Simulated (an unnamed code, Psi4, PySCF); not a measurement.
Timings for C2H4Cl: PBE, CCSD(T) and more

C2H4Cl has 7 atoms, and is taken here with a charge of −1 and with spin multiplicity 1. A run at the CCSD(T)/def2-TZVPPD level (193 basis functions) needed 46 s in the unnamed code, on 2 threads of an Arm Neoverse V2.

Neighbour distances: C–Cl 1.90 Å, C–C 1.51 Å, C–H 1.10 to 1.11 Å. Single points, computed with the unnamed code. Settings: def2-TZVPPD (193 functions). Hardware for each run: 2 threads of an Arm Neoverse V2.

Method     Energy (hartree)  Correlation energy (hartree)  HOMO–LUMO gap (eV)  Wall time  Notes
PBE-D4     −538.52897        –                             –                   2.0 s
r²SCAN-D4  −538.74033        –                             –                   4.1 s
B3LYP-D4   −538.85318        –                             –                   2.9 s
PBE0-D4    −538.57327        –                             3.44                2.6 s
ωB97M-V    −538.75199        –                             –                   9.0 s
CCSD(T)    −538.15748        −0.62262                      –                   46 s       7 frozen orbitals

On like hardware and at like settings, r²SCAN-D4 took about 2.0 times as long as PBE-D4, ωB97M-V about 4.5 times and CCSD(T) about 23 times. The highest filled level lies above zero in at least one run, where the extra charge is then held only by the finite basis.

Another geometry was used too. Neighbour distances: C–Cl 1.93 Å, C–C 1.51 Å, C–H 1.11 to 1.12 Å. Single points, run with PySCF 2.14.0 (with in-house routines). Settings: ma-def2-TZVP (135 functions); density fitting. Hardware for each run: 1 thread of an Intel Xeon 6975P-C (Granite Rapids).

Method         Energy (hartree)  HOMO–LUMO gap (eV)
PBE-D3(BJ)     −538.52775        1.56
r²SCAN-D3(BJ)  −538.73916        2.27
B3LYP-D3(BJ)   −538.85156        2.72

No ratio to PBE-D3(BJ) is drawn for r²SCAN-D3(BJ) or B3LYP-D3(BJ), because of different settings or a very short run. The highest filled level lies above zero in at least one run, where the extra charge is then held only by the finite basis.

Another geometry was used too. Neighbour distances: C–Cl 1.70 Å, C–C 1.48 Å, C–H 1.07 to 1.10 Å. Single points, run with Psi4 1.11. Settings: 6-311+G** (98 functions).

Method  Energy (hartree)  Correlation energy (hartree)  HOMO–LUMO gap (eV)  Notes
HSE06   −538.55387        –                             1.38                also forces
CCSD    −537.97927        −0.49316                      –                   7 frozen orbitals

The highest filled level lies above zero in at least one run, where the extra charge is then held only by the finite basis.

The CCSD(T)/def2-TZVPPD run was launched with:
    dft run in.yaml --threads 2 --pin off --events-out ev --progress --plain --max-ram 4352MiB

Times are wall-clock times, each measured once on a host shared with other jobs, which makes it rough. The times of the unnamed code are those of a development build of December 2026. Unless noted, its times include a search for a lower state from other starts. Results belong to these settings; their convergence is not shown here.
